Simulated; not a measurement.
# What HF and r²SCAN cost for C5H7PSi

C5H7PSi (SMILES C#CCC#C[SiH2]P) has 14 atoms, and is taken here as neutral and with spin multiplicity 1. A run at the r²SCAN-D4/def2-SVP level (141 basis functions) finished in 1.9 s, on 4 threads of an Arm Neoverse V1. Every run below took under ten seconds.

Neighbour distances include: Si–P 2.25 Å, Si–C 1.85 Å, C–C 1.20 to 1.45 Å, P–H 1.38 Å. Single points, computed with an electronic-structure code. Each one ran with 4 threads of an Arm Neoverse V1.
- r²SCAN-D4 (def2-SVP, 141 functions; no search from other starts): 1.9 s; energy −824.93908 hartree
- HF (STO-3G, 50 functions): 0.18 s; energy −813.47555 hartree

No cost ratio is given, since the runs differ in settings.

The r²SCAN-D4/def2-SVP run was launched with `dft run input.yaml --threads 4 --pin off --max-ram 7830MiB --events-out events.jsonl --progress --plain --runs-dir runs`.

Times are wall-clock times, each measured once on a shared host, where other jobs can slow it. The times of the program are those of a development build of December 2026. Unless noted, its times include a search for a lower state from other starts. Results belong to these settings; their convergence is not shown here.
